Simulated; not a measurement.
Timings for C4H4Cl2F2: HF and r²SCAN

C4H4Cl2F2 (SMILES FCC(Cl)C=C(F)Cl) has 12 atoms, and is taken here as neutral and with spin multiplicity 1. A run at the r²SCAN-D4/def2-SVP level (140 basis functions) needed 1.6 s, on 4 threads of an Arm Neoverse V2. Every run below took under ten seconds.

Neighbour distances: C–Cl 1.71 to 1.80 Å, C–F 1.33 to 1.37 Å, C–C 1.33 to 1.53 Å, C–H 1.08 to 1.09 Å. Single points, computed with an electronic-structure code. Each run used 4 threads of an Arm Neoverse V2.

Method     Basis                     Energy (hartree)  Wall time  Notes
r²SCAN-D4  def2-SVP (140 functions)  −1274.09069       1.6 s      no search from other starts
HF         STO-3G (52 functions)     −1257.13758       0.18 s

No ratio is drawn from the two times, since the runs differ in settings.

The r²SCAN-D4/def2-SVP run was launched with:
    dft run input.yaml --threads 4 --pin off --max-ram 7830MiB --events-out events.jsonl --progress --plain --runs-dir runs

Each time is the wall time of a single run on a host shared with other jobs, which makes it rough. The times of the program are those of a development build of December 2026. Unless noted, its times include a search for a lower state from other starts. Results belong to these settings; their convergence is not shown here.
